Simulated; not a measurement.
# Timings for C2H7BrSi3: r²SCAN, CCSD(T) and more

C2H7BrSi3 (SMILES C#C[SiH2][SiH]([SiH3])Br) has 13 atoms, and is taken here as neutral and with spin multiplicity 1. A run at the CCSD(T)/def2-SVP level (149 basis functions) finished in 82 s, on 2 threads of an Intel Xeon at 2.5 GHz (Skylake/Cascade Lake). Every run below took under five minutes.

Neighbour distances include: Si–Br 2.27 Å, Si–Si 2.35 Å, Si–C 1.84 Å, C–C 1.23 Å. Single points, run with an electronic-structure code. Each run used 2 threads of an Intel Xeon at 2.5 GHz (Skylake/Cascade Lake).

| Method | Basis | Energy (hartree) | Correlation energy (hartree) | Wall time | Notes |
| --- | --- | --- | --- | --- | --- |
| MP2 | def2-TZVPP (334 functions) | −3520.02078 | −0.94310 | 50 s | 26 frozen orbitals |
| CCSD(T) | def2-SVP (149 functions) | −3519.23399 | −0.86867 | 82 s | 26 frozen orbitals |

No ratio is drawn from the two times, since the runs differ in settings.

Another geometry was used too. Neighbour distances include: Si–Br 2.27 Å, Si–Si 2.32 to 2.33 Å, Si–C 1.85 Å, C–C 1.20 Å. Single point, run with an electronic-structure code. Settings: def2-SVP (149 functions); no search from other starts. r²SCAN-D4 took 6.3 s on 2 threads of an Intel Xeon at 2.5 GHz (Skylake/Cascade Lake). Result: energy −3522.25049 hartree, HOMO–LUMO gap 4.99 eV.

The CCSD(T)/def2-SVP run was launched with `dft run input.yaml --threads 2 --pin off --max-ram 5220MiB --events-out events.jsonl --progress --plain --runs-dir runs`.

Each time is the wall time of a single run on a host shared with other jobs, which makes it rough. The times of the program are those of a development build of December 2026. Unless noted, its times include a search for a lower state from other starts. Results belong to these settings; their convergence is not shown here.
